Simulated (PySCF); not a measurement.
# What revPBE and r²SCAN cost for C2N2PrS2

C2N2PrS2 has 7 atoms, and is taken here with a charge of +2 and with spin multiplicity 1. A run at the r²SCAN level (122 basis functions) took 8.1 s in PySCF, on 2 threads of an AMD EPYC 9R45 (Zen 5), building on an earlier run. Every run below took under ten seconds.

Neighbour distances: Pr–N 2.02 Å, Pr–C 3.26 Å, C–S 1.53 Å, C–N 1.25 Å. Single points with forces, run with PySCF 2.14.0. Settings: Pr lcecp-2-SVP with ECP47, N def2-SVP, C def2-SVP, S def2-SVP (122 functions); density fitting; one f electron in the core, outside the multiplicity; started from an earlier run. Each one ran with 2 threads of an AMD EPYC 9R45 (Zen 5).

| Method | Energy (hartree) | HOMO–LUMO gap (eV) | Wall time |
| --- | --- | --- | --- |
| revPBE | −1020.26515 | 2.16 | 6.8 s |
| r²SCAN | −1020.25247 | 2.57 | 8.1 s |

No ratio is drawn from the two times, because of a start from an earlier run.

The r²SCAN run was launched with `OMP_NUM_THREADS=2 python run.py`.

Each time is the wall time of a single run on a host shared with other jobs, which makes it rough. Results belong to these settings; their convergence is not shown here.
